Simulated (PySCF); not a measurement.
# C2H3AgF3O at 3 levels of theory: results, times and hardware

C2H3AgF3O has 10 atoms, and is taken here with a charge of +1 and with spin multiplicity 1. A run at the PBE0-D3(BJ)/def2-TZVP level (244 basis functions) needed 23 s in PySCF, on 1 thread of an Arm Neoverse V1.

Neighbour distances include: Ag–O 2.29 Å, C–F 1.30 to 1.35 Å, C–O 1.42 Å, C–C 1.51 Å. Single points, computed with PySCF 2.14.0 (with in-house routines). Settings: def2-TZVP (244 functions); density fitting; core potential. Hardware for each run: 1 thread of an Arm Neoverse V1.

| Method | Energy (hartree) | HOMO–LUMO gap (eV) | Wall time | Notes |
| --- | --- | --- | --- | --- |
| B97-2 | −599.74216 | 5.88 | 17 s |  |
| M06 | −599.56526 | 6.35 | 32 s |  |
| PBE0-D3(BJ) | −599.25964 | 6.16 | 23 s | also fields on a grid |

No ratio to B97-2 is drawn for M06 or PBE0-D3(BJ), since the runs differ in settings.

Times are wall-clock times, each measured once on a host shared with other jobs, which makes it rough. The results hold for the settings shown, and need not be converged.
